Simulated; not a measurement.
# The cost of calculations on WN2H2Br2

WN2H2Br2 has 7 atoms, and is taken here as neutral and with spin multiplicity 3, which need not be its ground state. A run at the PBE0-D4/def2-TZVP level (210 basis functions) finished in 23 s, on 2 threads of an AMD EPYC 7R13 (Zen 3). Every run below took under a minute.

Neighbour distances: W–Br 2.45 Å, W–N 1.76 Å, N–H 1.02 Å. Single points, computed with an electronic-structure code. Settings: def2-TZVP (210 functions); unrestricted; no search from other starts; core potential. Each run used 2 threads of an AMD EPYC 7R13 (Zen 3).
- PBE-D4 (started from an earlier run): 11 s; energy −5325.37625 hartree
- r²SCAN-D4 (started from an earlier run): 19 s; energy −5326.16946 hartree
- PBE0-D4: 23 s; energy −5325.48006 hartree

No ratio to PBE-D4 is drawn for r²SCAN-D4 or PBE0-D4, because of different settings or a start from an earlier run.

The PBE0-D4 run was launched with `dft run in.yaml --threads 2 --pin off --events-out ev --progress --plain --max-ram 22528MiB --backend cpu`.

Each time is the wall time of a single run on a shared host, where other jobs can slow it. The times of the program are those of a development build of December 2026. The results hold for the settings shown, and need not be converged.
